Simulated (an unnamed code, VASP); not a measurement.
# The cost of calculations on LaPdP

The system is a crystal of composition LaPdP. A run at the r²SCAN+U level (6 atoms, 9×9×5 k mesh) needed 15 min in VASP, with 1 MPI rank on an Intel Xeon Platinum 8488C (Sapphire Rapids).

Starting cell: 6 atoms, space group P6_3/mmc, edges of 4.280, 4.280 and 7.977 Å, angles of 90°, 90° and 120°, 21.09 Å³ per atom. Relaxation of cell and atoms, computed with the unnamed code. Settings: plane waves to 420 eV with PAW; a 12×12×6 k mesh; no spin polarisation; PBE. Result: relaxed volume 21.25 Å³/atom, no gap.

Another cell: 6 atoms, space group P6_3/mmc, edges of 4.205, 4.205 and 7.651 Å, angles of 90°, 90° and 60°, 19.53 Å³ per atom. Single point with forces and stress, computed with VASP 6.6.1. Settings: plane waves to 550 eV with PAW (La, P, Pd); a 9×9×5 k mesh; no spin polarisation. r²SCAN+U (U = 3.87 eV on Pd) took 15 min with 1 MPI rank on an Intel Xeon Platinum 8488C (Sapphire Rapids). Result: no gap, pressure 7.4 GPa.

The time of r²SCAN+U includes a first step with PBE, which took 4.1 min.

Each step of the r²SCAN+U run was launched with `mpirun -np 1 vasp_std > vasp.out`.

Times are wall-clock times, each measured once on a shared host, where other jobs can slow it. The unnamed code was a development build of December 2026. Results belong to these settings; their convergence is not shown here.
